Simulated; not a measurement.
# The cost of calculations on C12H22O4

C12H22O4 (SMILES CCC(C)(CC(C)(C)C(=O)OC)C(=O)OC) has 38 atoms, and is taken here as neutral and with spin multiplicity 1. A run at the CCSD(T)/def2-SVP level (334 basis functions) finished in 45 s, on one NVIDIA H100 GPU and 2 threads of an AMD EPYC 7R13 (Zen 3), building on an earlier run. Every run below took under a minute.

Neighbour distances: C–O 1.22 to 1.43 Å, C–C 1.53 to 1.57 Å, C–H 1.10 to 1.11 Å. Single points, run with an electronic-structure code. Settings: no search from other starts. Each run used one NVIDIA H100 GPU and 2 threads of an AMD EPYC 7R13 (Zen 3).

| Method | Basis | Energy (hartree) | Correlation energy (hartree) | HOMO–LUMO gap (eV) | Dipole (D) | Wall time | Notes |
| --- | --- | --- | --- | --- | --- | --- | --- |
| PBE-D4 | def2-TZVP (628 functions) | −770.82054 | – | 5.06 | 2.22 | 6.0 s | density fitting; started from an earlier run; also forces |
| B97M-V | def2-TZVP (628 functions) | −771.66797 | – | 5.86 | – | 8.1 s | density fitting; started from an earlier run |
| r²SCAN-D4 | def2-TZVP (628 functions) | −771.32234 | – | 5.60 | 2.28 | 7.5 s | density fitting; started from an earlier run; also forces |
| HF | 6-31G (188 functions) | −766.33227 | – | 15.83 | – | 2.4 s |  |
| B3LYP-D4 | 6-31G (188 functions) | −771.26723 | – | 7.17 | – | 3.6 s |  |
| BHLYP-D4 | def2-TZVP (628 functions) | −771.31867 | – | 10.53 | – | 6.0 s | density fitting; started from an earlier run |
| PBE0-D4 | def2-TZVP (628 functions) | −770.87724 | – | 7.77 | – | 4.4 s | density fitting; started from an earlier run |
| B2PLYP | def2-TZVP (628 functions) | −771.08465 | – | – | – | 6.5 s | 16 frozen orbitals; density fitting; started from an earlier run |
| MP2 | 6-31G (188 functions) | −767.94042 | −1.60815 | – | – | 4.2 s | 16 frozen orbitals; also forces |
| RPA@PBE | def2-TZVP (628 functions) | −771.49700 | −4.70223 | – | – | 9.1 s | 16 frozen orbitals; started from an earlier run |
| CCSD(T) | def2-SVP (334 functions) | −768.77586 | −2.65613 | – | – | 45 s | 16 frozen orbitals; started from an earlier run |

No ratio to PBE-D4/def2-TZVP is drawn for the higher levels, because of different settings or a start from an earlier run. A busy host probably lengthened the run of BHLYP-D4/def2-TZVP.

The CCSD(T)/def2-SVP run was launched with `dft run in.yaml --threads 2 --pin off --events-out ev --progress --plain --max-ram 22528MiB --backend cuda --devices 0, --max-vram 18GiB`.

Times are wall-clock times, each measured once on a host shared with other jobs, which makes it rough. Other jobs may have used the GPU too. The program was a development build of December 2026, and later builds may differ in speed. The results hold for the settings shown, and need not be converged.
